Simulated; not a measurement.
# How long does PBE0 take for CH2SSi?

CH2SSi has 5 atoms, and is taken here as neutral and with spin multiplicity 1. A run at the PBE0-D4/def2-TZVP level (117 basis functions) finished in 2.9 s, on 1 thread of an Arm Neoverse V2.

Neighbour distances: C–S 1.54 Å, Si–C 1.78 Å, Si–H 1.49 Å. No bond of normal length joins CHSSi and H, which come within 1.80 Å. Single point with forces, computed with an electronic-structure code. Settings: def2-TZVP (117 functions). PBE0-D4 took 2.9 s on 1 thread of an Arm Neoverse V2. Result: energy −726.60977 hartree, dipole 1.08 D.

Another geometry was used too. Neighbour distances: C–S 1.54 Å, Si–C 1.70 Å, Si–H 1.46 Å. No bond of normal length joins CHSSi and H, which come within 2.05 Å. Single point with forces, run with an electronic-structure code. Settings: def2-TZVP (117 functions). HF took 1.8 s on 1 thread of an Intel Xeon Platinum 8488C (Sapphire Rapids). Result: energy −725.35398 hartree, dipole 1.19 D.

The PBE0-D4 run was launched with `dft run input.yaml --threads 1 --pin off --max-ram 2560MiB --backend cpu --events-out ev --progress --plain --runs-dir out`.

Times are wall-clock times, each measured once on a shared host, where other jobs can slow it. The times of the program are those of a development build of December 2026. Unless noted, its times include a search for a lower state from other starts. Results belong to these settings; their convergence is not shown here.
